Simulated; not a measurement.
# C3H9ClFMoNO2: results and run times by method

C3H9ClFMoNO2 has 18 atoms, and is taken here with a charge of +1 and with spin multiplicity 2. A run at the B3LYP-D3(BJ)-ATM/def2-TZVP level (348 basis functions) needed 16 s, on one NVIDIA H100 GPU and 4 threads of an AMD EPYC 7R13 (Zen 3). Every run below took under a minute.

Neighbour distances include: Mo–Cl 2.40 Å, Mo–F 1.88 Å, Mo–O 1.83 to 1.86 Å, Mo–N 1.72 Å. Single points with forces, run with an electronic-structure code. Settings: unrestricted; core potential. Each one ran with one NVIDIA H100 GPU and 4 threads of an AMD EPYC 7R13 (Zen 3).
- PBE-D3(BJ) (def2-TZVPP, 441 functions): 16 s; energy −952.61048 hartree
- B3LYP-D3(BJ)-ATM (def2-TZVP, 348 functions): 16 s; energy −953.25662 hartree

No ratio is drawn from the two times, since the runs differ in settings.

The B3LYP-D3(BJ)-ATM/def2-TZVP run was launched with `dft run in.yaml --threads 4 --pin off --events-out ev --progress --plain --max-ram 66560MiB --backend cuda --devices 0, --max-vram 37GiB`.

Times are wall-clock times, each measured once on a host shared with other jobs, which makes it rough. Other jobs may have used the GPU too. The times of the program are those of a development build of December 2026. Unless noted, its times include a search for a lower state from other starts. The results hold for the settings shown, and need not be converged.
